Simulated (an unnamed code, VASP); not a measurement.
# How long does r²SCAN take for TiRh2In?

The system is a crystal of composition TiRh2In. A relaxation of cell and atoms at the r²SCAN level (4 atoms, 12×12×12 k mesh) took 2.4 min in the unnamed code, on 1 thread of an Arm Neoverse V1.

Starting cell: 4 atoms, space group Fm-3m, edges of 4.481 Å, angles of 60°, 15.90 Å³ per atom. Relaxation of cell and atoms, run with the unnamed code. Settings: plane waves to 500 eV with PAW; a 12×12×12 k mesh; no spin polarisation. r²SCAN took 2.4 min on 1 thread of an Arm Neoverse V1. Result: relaxed volume 15.52 Å³/atom, no gap.

The cell is the same as at the start above. Single point with fields on a grid, run with VASP 6.6.1. Settings: plane waves to 500 eV with PAW (In_d, Rh_pv, Ti_sv); a 6×6×6 k mesh; no spin polarisation; PBE. Result: no gap, pressure −0.1 GPa.

The r²SCAN run was launched with `dft run input.yaml --threads 1 --pin off --max-ram 2560MiB --backend cpu --events-out ev --progress --plain --runs-dir out`.

Times are wall-clock times, each measured once on a shared host, where other jobs can slow it. The times of the unnamed code are those of a development build of December 2026. The results hold for the settings shown, and need not be converged.
